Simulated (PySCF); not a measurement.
# How long does B2PLYP take for CH2AlBr2N?

CH2AlBr2N (SMILES C#[N+][AlH-]([Br])[Br]) has 7 atoms, and is taken here as neutral and with spin multiplicity 1. A run at the B2PLYP/6-311G** level (162 basis functions) finished in 60 s in PySCF, on 1 thread of an Intel Xeon at 2.7 GHz.

Neighbour distances include: Al–Br 2.27 Å, Al–N 2.03 Å, C–N 1.14 Å, Al–H 1.52 Å. Single points, run with PySCF 2.14.0. Hardware for each run: 1 thread of an Intel Xeon at 2.7 GHz.

| Method | Basis | Energy (hartree) | HOMO–LUMO gap (eV) | Dipole (D) | Wall time | Notes |
| --- | --- | --- | --- | --- | --- | --- |
| PBE | pcseg-2 (208 functions) | −5484.04418 | 3.51 | 6.77 | 13 min | also forces |
| HF | pcseg-2 (208 functions) | −5480.45107 | 12.38 | 7.74 | 11 min | also forces |
| PBE0 | def2-SVP (120 functions) | −5483.32710 | 5.81 | 7.12 | 62 s | also forces |
| B2PLYP | 6-311G** (162 functions) | −5483.89838 | – | – | 60 s | 25 frozen orbitals |

No ratio to PBE/pcseg-2 is drawn for PBE0/def2-SVP or B2PLYP/6-311G**, since the runs differ in settings.

The B2PLYP/6-311G** run was launched with `OMP_NUM_THREADS=1 python input.py`.

Each time is the wall time of a single run on a host shared with other jobs, which makes it rough. Results belong to these settings; their convergence is not shown here.
